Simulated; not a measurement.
# How long does CCSD(T) take for AgF4?

AgF4 has 5 atoms, and is taken here as neutral and with spin multiplicity 2. A run at the CCSD(T)/def2-SVPD level (126 basis functions) needed 48 s, on 4 threads of an Arm Neoverse V2, building on an earlier run.

Neighbour distances: Ag–F 1.92 Å. Single points, computed with an electronic-structure code. Settings: unrestricted; no search from other starts; core potential; started from an earlier run. Each run used 4 threads of an Arm Neoverse V2.

| Method | Basis | Energy (hartree) | Correlation energy (hartree) | Wall time | Notes |
| --- | --- | --- | --- | --- | --- |
| PBE-D4 | def2-TZVPD (200 functions) | −546.03813 | – | 11 s |  |
| r²SCAN-D4 | def2-TZVPD (200 functions) | −546.26908 | – | 37 s |  |
| PBE0-D4 | def2-TZVPD (200 functions) | −545.93514 | – | 45 s |  |
| CCSD(T) | def2-SVPD (126 functions) | −544.45134 | −1.19417 | 48 s | 4 frozen orbitals |

No ratio to PBE-D4/def2-TZVPD is drawn for r²SCAN-D4/def2-TZVPD, PBE0-D4/def2-TZVPD or CCSD(T)/def2-SVPD, because of different settings or a start from an earlier run. ⟨S²⟩ of the unrestricted determinant reaches 1.51, against 0.75 for a pure spin state. The T1 diagnostic reaches 0.068, so coupled cluster is less dependable here than usual.

The CCSD(T)/def2-SVPD run was launched with `dft run in.yaml --threads 4 --pin off --events-out ev --progress --plain --max-ram 3916MiB`.

Times are wall-clock times, each measured once on a shared host, where other jobs can slow it. The times of the program are those of a development build of December 2026. The results hold for the settings shown, and need not be converged.
